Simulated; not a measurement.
C4H4BClSe: results and run times by method

C4H4BClSe (SMILES Bc1ccc(Cl)[se]1) has 11 atoms, and is taken here as neutral and with spin multiplicity 1. A run at the CCSD(T)/def2-SVP level (140 basis functions) finished in 1.7 min, on 2 threads of an AMD EPYC (Zen 3).

Neighbour distances include: C–Se 1.87 to 1.90 Å, C–Cl 1.72 Å, C–C 1.38 to 1.42 Å, B–C 1.52 Å. Single points, computed with an electronic-structure code. Each one ran with 2 threads of an AMD EPYC (Zen 3).

Method   Basis                       Energy (hartree)  Correlation energy (hartree)  Wall time  Notes
MP2      def2-TZVPP (301 functions)  −3039.05692       −1.19519                      41 s       19 frozen orbitals
CCSD(T)  def2-SVP (140 functions)    −3038.26057       −1.05382                      1.7 min    19 frozen orbitals

No cost ratio is given, since the runs differ in settings.

Another geometry was used too. Neighbour distances include: C–Se 1.86 to 1.90 Å, C–Cl 1.71 Å, C–C 1.37 to 1.40 Å, B–C 1.52 Å. Single point, run with an electronic-structure code. Settings: def2-SVP (140 functions); no search from other starts. r²SCAN-D4 took 7.5 s on 2 threads of an AMD EPYC (Zen 3). Result: energy −3040.69399 hartree, HOMO–LUMO gap 3.47 eV.

The CCSD(T)/def2-SVP run was launched with:
    dft run input.yaml --threads 2 --pin off --max-ram 5220MiB --events-out events.jsonl --progress --plain --runs-dir runs

Times are wall-clock times, each measured once on a shared host, where other jobs can slow it. The times of the program are those of a development build of December 2026. Unless noted, its times include a search for a lower state from other starts. Results belong to these settings; their convergence is not shown here.
